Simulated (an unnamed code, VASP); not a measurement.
# Cu2HgGeTe4 at 2 levels of theory: results, times and hardware

The system is a crystal of composition Cu2HgGeTe4. A relaxation of cell and atoms at the r²SCAN+rVV10 level (8 atoms, 6×6×6 k mesh) took 76 s in the unnamed code, on 4 threads of an AMD EPYC 9R45 (Zen 5).

Starting cell: 8 atoms, space group I-4, edges of 7.448 Å, angles of 131.9°, 131.9° and 70.4°, 28.03 Å³ per atom. Relaxation of cell and atoms, run with the unnamed code. Settings: plane waves to 500 eV with PAW; a 6×6×6 k mesh; no spin polarisation. r²SCAN+rVV10 took 76 s on 4 threads of an AMD EPYC 9R45 (Zen 5). Result: relaxed volume 28.25 Å³/atom, no gap.

The cell is the same as at the start above. Single point with forces and stress, computed with VASP 6.6.1. Settings: plane waves to 600 eV with PAW (Cu, Ge_d, Hg, Te); a 6×6×6 k mesh; no spin polarisation; PBEsol. Result: no gap, pressure 0.0 GPa, largest force 0.011 eV/Å.

The r²SCAN+rVV10 run was launched with `dft run input.yaml --threads 4 --pin off --max-ram 4608MiB --backend cpu --events-out ev --progress --plain --runs-dir out`.

Times are wall-clock times, each measured once on a shared host, where other jobs can slow it. The unnamed code was a development build of December 2026, and later builds may differ in speed. The results hold for the settings shown, and need not be converged.
